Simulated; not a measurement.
# What BLYP and PBE0 cost for InIF2

InIF2 has 4 atoms, and is taken here with a charge of +1 and with spin multiplicity 2. A run at the PBE0/def2-TZVPD level (195 basis functions) took 23 s, on 2 threads of an Arm Neoverse V2. Every run below took under a minute.

Neighbour distances: In–I 2.62 Å, In–F 1.94 Å. Single point, run with an electronic-structure code. Settings: def2-TZVPD (195 functions); unrestricted; core potential. PBE0 took 23 s on 2 threads of an Arm Neoverse V2. Result: energy −687.16135 hartree.

Another geometry was used too. Neighbour distances: In–I 2.73 Å, In–F 2.02 Å. The geometry need not be a minimum. Single point with forces, computed with an electronic-structure code. Settings: def2-TZVPP (162 functions); unrestricted; core potential. BLYP took 21 s on 4 threads of an Intel Xeon Platinum 8488C (Sapphire Rapids). Result: energy −687.24152 hartree.

The PBE0/def2-TZVPD run was launched with `dft run input.yaml --threads 2 --pin off --max-ram 5220MiB --events-out events.jsonl --progress --plain --runs-dir runs`.

Each time is the wall time of a single run on a host shared with other jobs, which makes it rough. The times of the program are those of a development build of December 2026. Unless noted, its times include a search for a lower state from other starts. The results hold for the settings shown, and need not be converged.
